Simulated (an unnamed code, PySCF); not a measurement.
What PBE and B3LYP cost for C3H8BN

C3H8BN (SMILES BN1CC1C) has 13 atoms, and is taken here as neutral and with spin multiplicity 1. An NMR calculation at the B3LYP/pcSseg-2 level (292 basis functions) finished in 30 s in PySCF, on 1 thread of an Arm Neoverse V2.

Neighbour distances include: C–N 1.42 Å, B–N 1.38 Å, C–C 1.50 Å, C–H 1.10 Å. NMR calculations, computed with PySCF 2.14.0 (with in-house routines). Settings: pcSseg-2 (292 functions); density fitting.

Method  Mean C shielding (ppm)  Mean H shielding (ppm)  HOMO–LUMO gap (eV)  Wall time  Hardware
KT3     153.6                   28.87                   5.55                40 s       1 thread, Arm Neoverse V2
PBE     150.6                   28.63                   5.50                40 s       1 thread, Arm Neoverse V2
B3LYP   151.3                   28.89                   7.17                30 s       1 thread, Arm Neoverse V2
PBE0    156.7                   28.74                   7.63                30 s       1 thread, Arm Neoverse V1

On like hardware and at like settings, B3LYP took about 0.76 times as long as PBE. A ratio under one can come from fewer iterations or a quieter host. No ratio to PBE is drawn for PBE0, since the runs differ in hardware.

Another geometry was used too. Neighbour distances include: C–N 1.42 Å, C–C 1.49 to 1.51 Å, B–N 1.36 Å, C–H 1.08 to 1.09 Å. Single point, computed with the unnamed code. Settings: def2-SVP (110 functions); no search from other starts. r²SCAN-D4 result: energy −198.44258 hartree.

The r²SCAN-D4/def2-SVP run was launched with:
    dft run input.yaml --threads 2 --pin off --max-ram 4350MiB --events-out events.jsonl --progress --plain --runs-dir runs

Each time is the wall time of a single run on a host shared with other jobs, which makes it rough. The unnamed code was a development build of December 2026. Results belong to these settings; their convergence is not shown here.
